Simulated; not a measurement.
K3Bi at 3 levels of theory: results, times and hardware

K3Bi has 4 atoms, and is taken here as neutral and with spin multiplicity 3, which need not be its ground state. A run at the PBE0-D4/def2-TZVP level (149 basis functions) needed 7.5 s, on 4 threads of an Arm Neoverse V2.

Neighbour distances: K–Bi 3.34 to 3.35 Å. Single points, computed with an electronic-structure code. Settings: def2-TZVP (149 functions); unrestricted; no search from other starts; core potential. Each one ran with 4 threads of an Arm Neoverse V2.

Method     Energy (hartree)  Wall time  Notes
PBE-D4     −2013.82752       3.4 s      started from an earlier run
r²SCAN-D4  −2014.43881       11 s       started from an earlier run
PBE0-D4    −2013.94368       7.5 s

No ratio to PBE-D4 is drawn for r²SCAN-D4 or PBE0-D4, because of different settings or a start from an earlier run.

The PBE0-D4 run was launched with:
    dft run in.yaml --threads 4 --pin off --events-out ev --progress --plain --max-ram 3916MiB

Each time is the wall time of a single run on a host shared with other jobs, which makes it rough. The program was a development build of December 2026, and later builds may differ in speed. Results belong to these settings; their convergence is not shown here.
